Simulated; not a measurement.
# Timings for C8H17Cl: BLYP, CCSD(T) and more

C8H17Cl (SMILES CCCCCCCCCl) has 26 atoms, and is taken here as neutral and with spin multiplicity 1. A run at the CCSD(T)/def2-TZVPP level (528 basis functions) took 50 s, on one NVIDIA H100 GPU and 4 threads of an AMD EPYC 7R13 (Zen 3). Every run below took under a minute.

Neighbour distances: C–Cl 1.79 Å, C–C 1.51 to 1.52 Å, C–H 1.09 to 1.10 Å. Single points, run with an electronic-structure code. Each run used one NVIDIA H100 GPU and 4 threads of an AMD EPYC 7R13 (Zen 3).

| Method | Basis | Energy (hartree) | Correlation energy (hartree) | HOMO–LUMO gap (eV) | Dipole (D) | Wall time | Notes |
| --- | --- | --- | --- | --- | --- | --- | --- |
| BLYP-D4 | def2-TZVPP (528 functions) | −775.27048 | – | 6.62 | – | 2.7 s |  |
| revPBE-D4 | def2-TZVPP (528 functions) | −775.30937 | – | 6.73 | – | 3.3 s |  |
| B97M-V | def2-TZVPP (528 functions) | −775.32642 | – | 7.38 | – | 6.5 s |  |
| r²SCAN-D4 | def2-TZVPP (528 functions) | −775.20574 | – | 7.36 | 2.30 | 3.8 s | also forces |
| HSE06-D4 | def2-TZVPP (528 functions) | −774.87871 | – | 8.31 | – | 5.0 s |  |
| PBE0-D4 | def2-TZVPP (528 functions) | −774.90821 | – | 9.10 | – | 5.0 s |  |
| r²SCAN0-D4 | def2-TZVPP (528 functions) | −775.18407 | – | 9.58 | – | 4.8 s |  |
| B2PLYP | def2-TZVPP (528 functions) | −774.99241 | – | – | – | 6.5 s | 13 frozen orbitals |
| MP2 | def2-QZVPP (1036 functions) | −774.20958 | −1.69847 | – | – | 8.5 s | 13 frozen orbitals |
| RPA@PBE | def2-TZVPP (528 functions) | −775.07179 | −2.67379 | – | – | 5.5 s | 13 frozen orbitals |
| CCSD(T) | def2-TZVPP (528 functions) | −774.24552 | −1.76193 | – | – | 50 s | 13 frozen orbitals |

No ratio to BLYP-D4/def2-TZVPP is drawn for the higher levels, because of different settings or a GPU on a shared host.

The CCSD(T)/def2-TZVPP run was launched with `dft run in.yaml --threads 4 --pin off --events-out ev --progress --plain --max-ram 66560MiB --backend cuda --devices 0, --max-vram 37GiB`.

Times are wall-clock times, each measured once on a host shared with other jobs, which makes it rough. Other jobs may have used the GPU too. The program was a development build of December 2026, and later builds may differ in speed. Unless noted, its times include a search for a lower state from other starts. Results belong to these settings; their convergence is not shown here.
